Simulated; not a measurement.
# VNHF3: results and run times by method

VNHF3 has 6 atoms, and is taken here as neutral and with spin multiplicity 3, which need not be its ground state. A run at the r²SCAN-D4/def2-SVP level (92 basis functions) finished in 2.5 s, on 2 threads of an Intel Xeon 6975P-C (Granite Rapids). Every run below took under ten seconds.

Neighbour distances: V–F 1.61 Å, V–N 1.62 Å, F–H 0.95 Å. No bond of normal length joins VNF2 and HF, which come within 2.75 Å. Single points, run with an electronic-structure code. Settings: unrestricted. Each one ran with 2 threads of an Intel Xeon 6975P-C (Granite Rapids).
- r²SCAN-D4 (def2-SVP, 92 functions; no search from other starts): 2.5 s; energy −1298.31163 hartree
- HF (STO-3G, 39 functions): 2.2 s; energy −1281.61312 hartree

No cost ratio is given, since the runs differ in settings. ⟨S²⟩ of the unrestricted determinant reaches 2.49, against 2.00 for a pure spin state.

The r²SCAN-D4/def2-SVP run was launched with `dft run input.yaml --threads 2 --pin off --max-ram 5220MiB --events-out events.jsonl --progress --plain --runs-dir runs`.

Times are wall-clock times, each measured once on a shared host, where other jobs can slow it. The program was a development build of December 2026, and later builds may differ in speed. Unless noted, its times include a search for a lower state from other starts. Results belong to these settings; their convergence is not shown here.
